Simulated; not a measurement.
# Timings for BH2Cl2: PBE and B3LYP

BH2Cl2 has 5 atoms, and is taken here as neutral and with spin multiplicity 2. A geometry optimisation at the B3LYP-D4/def2-SVP level (60 basis functions) finished in 18 s, on 1 thread of an Arm Neoverse V2.

Neighbour distances at the start: B–Cl 1.82 Å, B–H 1.19 Å. No bond of normal length joins BH2Cl and Cl, which come within 3.24 Å. Geometry optimisation, run with an electronic-structure code. Settings: def2-SVP (60 functions); unrestricted. B3LYP-D4 took 18 s on 1 thread of an Arm Neoverse V2. Result: energy −946.13087 hartree, dipole 0.71 D.

Neighbour distances at the start: B–Cl 1.82 Å, B–H 1.21 Å. No bond of normal length joins BH2Cl and Cl, which come within 3.24 Å. Geometry optimisation, computed with an electronic-structure code. Settings: def2-SVP (60 functions); unrestricted. PBE-D4 took 73 s on 1 thread of an Arm Neoverse V1. Result: energy −945.67293 hartree, dipole 2.57 D.

The B3LYP-D4 run was launched with `dft run input.yaml --threads 1 --pin off --max-ram 2048MiB --backend cpu --events-out ev --progress --plain --runs-dir out`.

Each time is the wall time of a single run on a shared host, where other jobs can slow it. The times of the program are those of a development build of December 2026. Unless noted, its times include a search for a lower state from other starts. Results belong to these settings; their convergence is not shown here.
